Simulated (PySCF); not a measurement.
# How long does CCSD(T) take for TiNH3I4?

TiNH3I4 has 9 atoms, and is taken here as neutral and with spin multiplicity 1. A run at the CCSD(T)/def2-SVP level (164 basis functions) took 21 min in PySCF, on 8 threads of an Arm Neoverse N1.

Neighbour distances: Ti–I 2.52 to 2.54 Å, Ti–N 1.93 Å, I–H 1.83 Å, N–H 1.02 Å. No bond of normal length joins TiNH2I3 and HI, which come within 1.37 Å. The geometry comes from a search for a transition state. Single points, run with PySCF 2.14.0. Settings: density fitting; core potential. Each run used 8 threads of an Arm Neoverse N1.

| Method | Basis | Energy (hartree) | Correlation energy (hartree) | HOMO–LUMO gap (eV) | Dipole (D) | Wall time | Notes |
| --- | --- | --- | --- | --- | --- | --- | --- |
| PBE-D4 | def2-TZVPP (337 functions) | −2096.80122 | – | 0.95 | 4.60 | 71 s |  |
| SVWN5 | def2-TZVPP (337 functions) | −2093.02570 | – | 0.91 | 4.59 | 3.9 min |  |
| r²SCAN-D4 | def2-TZVPP (337 functions) | −2097.52972 | – | 1.18 | 4.82 | 1.8 min |  |
| B3LYP-D4 | def2-TZVPP (337 functions) | −2097.52388 | – | 2.31 | 4.92 | 61 s |  |
| PBE0-D4 | def2-TZVPP (337 functions) | −2096.89768 | – | 2.71 | 5.02 | 58 s |  |
| ωB97M-V | def2-TZVPP (337 functions) | −2096.92319 | – | 6.70 | 5.26 | 2.6 min |  |
| B2PLYP | def2-TZVPP (337 functions) | −2096.23894 | – | – | – | 63 s | 22 frozen orbitals |
| MP2 | def2-TZVPP (337 functions) | −2094.14599 | −2.71045 | – | – | 35 s | 22 frozen orbitals |
| CCSD(T) | def2-SVP (164 functions) | −2092.29008 | −1.08619 | – | – | 21 min | 22 frozen orbitals |

With matching settings and hardware, ωB97M-V/def2-TZVPP took about 2.2 times as long as PBE-D4/def2-TZVPP, B2PLYP/def2-TZVPP about 0.88 times and MP2/def2-TZVPP about 0.49 times. A ratio under one can come from fewer iterations or a quieter host. No ratio to PBE-D4/def2-TZVPP is drawn for CCSD(T)/def2-SVP, since the runs differ in settings.

The CCSD(T)/def2-SVP run was launched with `python input.py`.

Each time is the wall time of a single run on a host shared with other jobs, which makes it rough. The results hold for the settings shown, and need not be converged.
